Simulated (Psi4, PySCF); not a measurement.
What B2PLYP cost for C2H5S

C2H5S has 8 atoms, and is taken here as neutral and with spin multiplicity 2. A run at the B2PLYP/def2-SVPD level (107 basis functions) took 61 s in Psi4, on 1 thread of an AMD EPYC 7R43 (Zen 3).

Neighbour distances: C–S 1.81 Å, C–C 1.52 Å, C–H 1.09 to 1.10 Å. Single points, run with Psi4 1.11. Settings: def2-SVPD (107 functions); unrestricted.

Method   Energy (hartree)  Dipole (D)  Wall time  Hardware                                             Notes
r²SCAN   −477.11664        1.88        77 s       1 thread, Intel Xeon 6975P-C (Granite Rapids)
B3LYP    −477.21836        1.80        31 s       1 thread, Intel Xeon 6975P-C (Granite Rapids)
ωB97M-V  −477.12087        1.81        6.7 min    1 thread, AMD EPYC 7R43 (Zen 3)
ωB97X    −477.17393        1.85        77 s       1 thread, Intel Xeon Platinum 8259CL (Cascade Lake)  also forces
B2PLYP   −476.96497        –           61 s       1 thread, AMD EPYC 7R43 (Zen 3)                      7 frozen orbitals; density fitting for correlation

No ratio to r²SCAN is drawn for the higher levels, since the runs differ in hardware or settings.

Another geometry was used too. Neighbour distances: C–S 1.80 Å, C–C 1.52 Å, C–H 1.10 to 1.11 Å. Single points, computed with PySCF 2.14.0 (with in-house routines). Settings: def2-TZVP (129 functions); unrestricted; density fitting. Each one ran with 1 thread of an Arm Neoverse V1.

Method       Energy (hartree)  Dipole (D)
OPBE         −477.35539        1.82
PBE0-D3(BJ)  −477.17794        1.80

The B2PLYP/def2-SVPD run was launched with:
    psi4 job.in job.out -n 1

Times are wall-clock times, each measured once on a shared host, where other jobs can slow it. Results belong to these settings; their convergence is not shown here.
